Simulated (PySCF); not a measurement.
# How long does PBE0 take for C5H11N?

C5H11N (SMILES [H]N=CC(C)(C)C) has 17 atoms, and is taken here as neutral and with spin multiplicity 1. An NMR calculation at the PBE0/pcSseg-1 level (157 basis functions) took 20 s in PySCF, on 1 thread of an Intel Xeon Platinum 8488C (Sapphire Rapids). Every run below took under a minute.

Neighbour distances: C–N 1.25 Å, C–C 1.51 to 1.53 Å, N–H 1.02 Å, C–H 1.09 Å. NMR calculations with field gradients, computed with PySCF 2.14.0 (with in-house routines). Settings: density fitting. Hardware for each run: 1 thread of an Intel Xeon Platinum 8488C (Sapphire Rapids).
- KT3 (6-31G*, 106 functions): 16 s; mean C shielding 139.6 ppm, mean H shielding 30.13 ppm, HOMO–LUMO gap 5.04 eV
- revPBE (6-311G**, 174 functions; also a triplet excitation): 36 s; mean C shielding 126.8 ppm, mean H shielding 29.66 ppm, HOMO–LUMO gap 4.74 eV
- PBE0 (pcSseg-1, 157 functions): 20 s; mean C shielding 125.9 ppm, mean H shielding 29.23 ppm, HOMO–LUMO gap 7.37 eV

No ratio to KT3/6-31G* is drawn for PBE0/pcSseg-1, since the runs differ in settings.

Each time is the wall time of a single run on a shared host, where other jobs can slow it. The results hold for the settings shown, and need not be converged.
